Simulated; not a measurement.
How long does CCSD(T) take for CH10BNSi2?

CH10BNSi2 (SMILES BC[SiH2]N[SiH3]) has 15 atoms, and is taken here as neutral and with spin multiplicity 1. A run at the CCSD(T)/def2-SVP level (128 basis functions) finished in 26 s, on 2 threads of an Intel Xeon at 2.7 GHz. Every run below took under a minute.

Neighbour distances include: Si–N 1.75 Å, Si–C 1.91 Å, B–C 1.54 Å, Si–H 1.49 to 1.50 Å. Single points, run with an electronic-structure code. Hardware for each run: 2 threads of an Intel Xeon at 2.7 GHz.

Method   Basis                       Energy (hartree)  Correlation energy (hartree)  Wall time  Notes
MP2      def2-TZVPP (317 functions)  −701.54719        −0.74273                      19 s       13 frozen orbitals
CCSD(T)  def2-SVP (128 functions)    −701.14776        −0.69156                      26 s       13 frozen orbitals

No ratio is drawn from the two times, since the runs differ in settings.

Another geometry was used too. Neighbour distances include: Si–N 1.73 Å, Si–C 1.92 Å, B–C 1.54 Å, Si–H 1.46 to 1.47 Å. Single point, run with an electronic-structure code. Settings: def2-SVP (128 functions); no search from other starts. r²SCAN-D4 took 2.9 s on 2 threads of an Intel Xeon at 2.7 GHz. Result: energy −702.32260 hartree.

The CCSD(T)/def2-SVP run was launched with:
    dft run input.yaml --threads 2 --pin off --max-ram 4350MiB --events-out events.jsonl --progress --plain --runs-dir runs

Times are wall-clock times, each measured once on a shared host, where other jobs can slow it. The times of the program are those of a development build of December 2026. Unless noted, its times include a search for a lower state from other starts. The results hold for the settings shown, and need not be converged.
